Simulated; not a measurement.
# What PBE and CCSD(T) cost for LiBHO

LiBHO has 4 atoms, and is taken here with a charge of +1 and with spin multiplicity 1. A run at the CCSD(T)/def2-TZVPP level (95 basis functions) finished in 0.65 s, on 2 threads of an AMD EPYC 9R45 (Zen 5). Every run below took under ten seconds.

Neighbour distances: B–O 1.21 Å, Li–O 1.80 Å, B–H 1.17 Å. Single points, computed with an electronic-structure code. Settings: def2-TZVPP (95 functions). Each one ran with 2 threads of an AMD EPYC 9R45 (Zen 5).

| Method | Energy (hartree) | Correlation energy (hartree) | HOMO–LUMO gap (eV) | Wall time | Notes |
| --- | --- | --- | --- | --- | --- |
| PBE-D4 | −107.94671 | – | – | 0.25 s |  |
| r²SCAN-D4 | −108.03470 | – | – | 0.45 s |  |
| B3LYP-D4 | −108.11001 | – | – | 0.35 s |  |
| PBE0-D4 | −107.95519 | – | 11.38 | 0.30 s |  |
| ωB97M-V | −108.05777 | – | – | 0.85 s |  |
| CCSD(T) | −107.88590 | −0.37177 | – | 0.65 s | 2 frozen orbitals |

No ratio to PBE-D4 is drawn for the higher levels, because of a very short run.

The CCSD(T) run was launched with `dft run in.yaml --threads 2 --pin off --events-out ev --progress --plain --max-ram 4352MiB`.

Each time is the wall time of a single run on a shared host, where other jobs can slow it. The program was a development build of December 2026, and later builds may differ in speed. Unless noted, its times include a search for a lower state from other starts. Results belong to these settings; their convergence is not shown here.
